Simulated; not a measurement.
The cost of calculations on BGeH2OF

BGeH2OF (SMILES FB[O][GeH]) has 6 atoms, and is taken here as neutral and with spin multiplicity 1. A run at the CCSD(T)/def2-TZVP level (153 basis functions) took 36 s, on 1 thread of an Intel Xeon 6975P-C (Granite Rapids).

Neighbour distances include: Ge–O 1.79 Å, B–F 1.33 Å, B–O 1.34 Å, Ge–H 1.60 Å. Single points, run with an electronic-structure code. Each run used 1 thread of an Intel Xeon 6975P-C (Granite Rapids).

Method   Basis                       Energy (hartree)  Correlation energy (hartree)  HOMO–LUMO gap (eV)  Dipole (D)  Wall time  Notes
PBE0     def2-TZVPD (189 functions)  −2277.83053       –                             4.42                2.02        5.1 s      also forces
CCSD(T)  def2-TZVP (153 functions)   −2276.55670       −0.84254                      –                   –           36 s       12 frozen orbitals

No ratio is drawn from the two times, since the runs differ in settings.

Another geometry was used too. Neighbour distances include: Ge–O 1.74 Å, B–F 1.33 Å, B–O 1.32 Å, Ge–H 1.66 Å. Single point, computed with an electronic-structure code. Settings: def2-SVP (84 functions); no search from other starts. r²SCAN-D4 took 1.3 s on 1 thread of an Intel Xeon 6975P-C (Granite Rapids). Result: energy −2277.69421 hartree, HOMO–LUMO gap 2.89 eV.

The CCSD(T)/def2-TZVP run was launched with:
    dft run input.yaml --threads 1 --pin off --max-ram 2610MiB --events-out events.jsonl --progress --plain --runs-dir runs

Times are wall-clock times, each measured once on a shared host, where other jobs can slow it. The times of the program are those of a development build of December 2026. Unless noted, its times include a search for a lower state from other starts. Results belong to these settings; their convergence is not shown here.
